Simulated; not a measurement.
# The cost of calculations on PHO

PHO has 3 atoms, and is taken here with a charge of +1 and with spin multiplicity 2. A run at the CCSD(T)/def2-QZVPP level (157 basis functions) needed 12 s, on one NVIDIA H100 GPU and 2 threads of an AMD EPYC 7R13 (Zen 3). Every run below took under a minute.

Neighbour distances: P–O 1.48 Å, P–H 1.47 Å. Single points, computed with an electronic-structure code. Settings: unrestricted.

| Method | Basis | Energy (hartree) | Correlation energy (hartree) | Wall time | Hardware | Notes |
| --- | --- | --- | --- | --- | --- | --- |
| PBE-D4 | def2-TZVPP (87 functions) | −416.59216 | – | 0.91 s | 2 threads, AMD EPYC 7R13 (Zen 3) |  |
| r²SCAN-D4 | def2-TZVPP (87 functions) | −416.75756 | – | 1.8 s | 2 threads, AMD EPYC 7R13 (Zen 3) |  |
| B3LYP-D4 | def2-TZVPP (87 functions) | −416.83985 | – | 1.3 s | 2 threads, AMD EPYC 7R13 (Zen 3) |  |
| PBE0-D4 | def2-TZVPP (87 functions) | −416.60609 | – | 0.97 s | 2 threads, AMD EPYC 7R13 (Zen 3) |  |
| ωB97M-V | def2-TZVPP (87 functions) | −416.77732 | – | 3.2 s | 2 threads, AMD EPYC 7R13 (Zen 3) |  |
| B2PLYP | def2-TZVPP (87 functions) | −416.65160 | – | 3.7 s | 2 threads, AMD EPYC 7R13 (Zen 3) | 6 frozen orbitals |
| CCSD(T) | def2-TZVPP (87 functions) | −416.23352 | −0.37574 | 6.5 s | 2 threads, AMD EPYC 7R13 (Zen 3) | 6 frozen orbitals |
| CCSD(T) | def2-QZVPP (157 functions) | −416.27191 | −0.40019 | 12 s | 1 × NVIDIA H100 + 2 threads, AMD EPYC 7R13 (Zen 3) | 6 frozen orbitals |

No ratio to PBE-D4/def2-TZVPP is drawn for the higher levels, because of different hardware or settings or searches for a lower state. The T1 diagnostic reaches 0.072, so coupled cluster is less dependable here than usual. A busy host probably lengthened the run of CCSD(T)/def2-QZVPP.

Another geometry was used too. Neighbour distances: P–O 1.85 Å. No bond of normal length joins PO and H, which come within 1.83 Å. The geometry need not be a minimum. Single point, run with an electronic-structure code. Settings: def2-mTZVP (49 functions); unrestricted; density fitting. RPA@PBE (6 frozen orbitals) took 1.4 s on 2 threads of an AMD EPYC 7R13 (Zen 3). Result: energy −416.20438 hartree, correlation energy −0.53648 hartree.

The CCSD(T)/def2-QZVPP run was launched with `dft run in.yaml --threads 2 --pin off --events-out ev --progress --plain --max-ram 32768MiB --backend cuda --devices 0, --max-vram 18GiB`.

Each time is the wall time of a single run on a host shared with other jobs, which makes it rough. Other jobs may have used the GPU too. The program was a development build of December 2026, and later builds may differ in speed. Unless noted, its times include a search for a lower state from other starts. Results belong to these settings; their convergence is not shown here.
